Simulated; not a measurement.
C3H7S: results and run times by method

C3H7S (SMILES CC(C)[S]) has 11 atoms, and is taken here as neutral and with spin multiplicity 2. A run at the CCSD(T)/def2-TZVPP level (233 basis functions) needed 18 min, on 4 threads of an Arm Neoverse V1.

Neighbour distances: C–S 1.80 Å, C–C 1.52 Å, C–H 1.09 to 1.10 Å. Single points, computed with an electronic-structure code. Settings: unrestricted. Each run used 4 threads of an Arm Neoverse V1.

Method      Basis                       Energy (hartree)  Correlation energy (hartree)  Dipole (D)  Wall time  Notes
BLYP-D4     def2-TZVPP (233 functions)  −516.68370        –                             –           11 s
revPBE-D4   def2-TZVPP (233 functions)  −516.65724        –                             –           12 s
B97M-V      def2-TZVPP (233 functions)  −516.64183        –                             –           39 s
r²SCAN-D4   def2-TZVPP (233 functions)  −516.64049        –                             1.89        22 s       also forces
HSE06-D4    def2-TZVPP (233 functions)  −516.44592        –                             –           14 s
PBE0-D4     def2-TZVPP (233 functions)  −516.46152        –                             –           14 s
r²SCANh-D4  def2-TZVPP (233 functions)  −516.63582        –                             –           21 s
PBE-QIDH    def2-TZVPP (233 functions)  −516.35351        –                             –           16 s       8 frozen orbitals
MP2         def2-QZVPP (451 functions)  −515.98506        −0.72262                      –           68 s       8 frozen orbitals
RPA@PBE     def2-TZVPP (233 functions)  −516.36978        −1.16770                      –           15 s       8 frozen orbitals
CCSD(T)     def2-TZVPP (233 functions)  −516.00466        −0.75916                      –           18 min     8 frozen orbitals

No ratio to BLYP-D4/def2-TZVPP is drawn for the higher levels, because of different settings or searches for a lower state.

The CCSD(T)/def2-TZVPP run was launched with:
    dft run in.yaml --threads 4 --pin off --events-out ev --progress --plain --max-ram 10444MiB

Each time is the wall time of a single run on a host shared with other jobs, which makes it rough. The program was a development build of December 2026, and later builds may differ in speed. Unless noted, its times include a search for a lower state from other starts. The results hold for the settings shown, and need not be converged.
